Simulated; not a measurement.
# Cd16Si16P31F: results and run times by method

The system is a supercell of composition Cd16Si16P31F with a charge of +1 per cell. A run at the HSE06 level (64 atoms, 1×1×1 shifted k mesh) needed 41 s, on one NVIDIA GB200 GPU and 8 threads of an Arm Neoverse V2. Every run below took under five minutes.

Cell: 64 atoms, edges of 11.289, 11.289 and 10.501 Å, angles of 90°, 20.91 Å³ per atom. Single points with forces, populations and analysis of states, computed with an electronic-structure code. Settings: a 1×1×1 shifted k mesh; spin-polarised; symmetry off.
- LDA (plane waves to 420 eV with PAW): 18 s on one NVIDIA H100 GPU and 2 threads of an AMD EPYC 7R13 (Zen 3); gap 0.32 eV, largest force 0.249 eV/Å, net moment 1.00 μB
- PBE (plane waves to 420 eV with PAW): 16 s on one NVIDIA H100 GPU and 2 threads of an AMD EPYC 7R13 (Zen 3); gap 0.52 eV, largest force 0.223 eV/Å, net moment 1.00 μB
- r²SCAN (plane waves to 500 eV with PAW): 8.3 s on one NVIDIA GB200 GPU and 8 threads of an Arm Neoverse V2; gap 0.89 eV, largest force 0.251 eV/Å, net moment 1.00 μB
- HSE06 (plane waves to 420 eV with PAW): 41 s on one NVIDIA GB200 GPU and 8 threads of an Arm Neoverse V2; gap 1.26 eV, largest force 0.344 eV/Å, net moment 1.00 μB
- PBE0 (plane waves to 420 eV with PAW): 2.5 min on one NVIDIA H100 GPU and 2 threads of an AMD EPYC 7R13 (Zen 3); gap 1.96 eV, largest force 0.343 eV/Å, net moment 1.00 μB

No ratio to PBE is drawn for r²SCAN, HSE06 or PBE0, because of different hardware or settings or searches for a lower state. From PBE to HSE06 the gap goes from 0.52 to 1.26 eV.

The HSE06 run was launched with `dft run in.yaml --threads 8 --pin off --max-ram 118750MiB --runs-dir r --events-out ev --progress --plain --backend cuda --devices 0, --max-vram 170GiB`.

Each time is the wall time of a single run on a host shared with other jobs, which makes it rough. Other jobs may have used the GPU too. The program was a development build of December 2026, and later builds may differ in speed. With spin, its times can include a search for a lower state. Gaps lie between the cell's highest filled and lowest empty level on the k mesh. The results hold for the settings shown, and need not be converged.
